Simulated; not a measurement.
# C2H5AlCaO: results and run times by method

C2H5AlCaO has 10 atoms, and is taken here as neutral and with spin multiplicity 1. A run at the r²SCAN-D4/def2-SVP level (109 basis functions) finished in 2.6 s, on 2 threads of an Arm Neoverse V2.

Neighbour distances include: Ca–Al 2.92 Å, Ca–O 2.87 Å, Ca–C 2.31 Å, Al–O 1.73 Å. Single points, computed with an electronic-structure code. Hardware for each run: 2 threads of an Arm Neoverse V2.
- r²SCAN-D4 (def2-SVP, 109 functions; no search from other starts): 2.6 s; energy −1074.02100 hartree
- HF (STO-3G, 42 functions): 0.20 s; energy −1060.42300 hartree

No ratio is drawn from the two times, since the runs differ in settings.

The r²SCAN-D4/def2-SVP run was launched with `dft run input.yaml --threads 2 --pin off --max-ram 4350MiB --events-out events.jsonl --progress --plain --runs-dir runs`.

Times are wall-clock times, each measured once on a shared host, where other jobs can slow it. The program was a development build of December 2026, and later builds may differ in speed. Unless noted, its times include a search for a lower state from other starts. The results hold for the settings shown, and need not be converged.
